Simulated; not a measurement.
# Timings for C2HBSi: HF and r²SCAN

C2HBSi (SMILES B#[Si]C#C) has 5 atoms, and is taken here as neutral and with spin multiplicity 3, which need not be its ground state. A run at the r²SCAN-D4/def2-SVP level (65 basis functions) took 81 s, on 1 thread of an Intel Xeon at 2.5 GHz (Skylake/Cascade Lake). Every run below took under five minutes.

Neighbour distances: Si–C 1.84 Å, B–Si 1.80 Å, C–C 1.21 Å, C–H 1.05 Å. Single points, computed with an electronic-structure code. Settings: unrestricted. Hardware for each run: 1 thread of an Intel Xeon at 2.5 GHz (Skylake/Cascade Lake).
- r²SCAN-D4 (def2-SVP, 65 functions; no search from other starts): 81 s; energy −390.61422 hartree
- HF (STO-3G, 25 functions): 5.7 s; energy −385.02159 hartree

No ratio is drawn from the two times, since the runs differ in settings. ⟨S²⟩ of the unrestricted determinant reaches 2.77, against 2.00 for a pure spin state.

The r²SCAN-D4/def2-SVP run was launched with `dft run input.yaml --threads 1 --pin off --max-ram 2610MiB --events-out events.jsonl --progress --plain --runs-dir runs`.

Each time is the wall time of a single run on a shared host, where other jobs can slow it. The times of the program are those of a development build of December 2026. Unless noted, its times include a search for a lower state from other starts. Results belong to these settings; their convergence is not shown here.
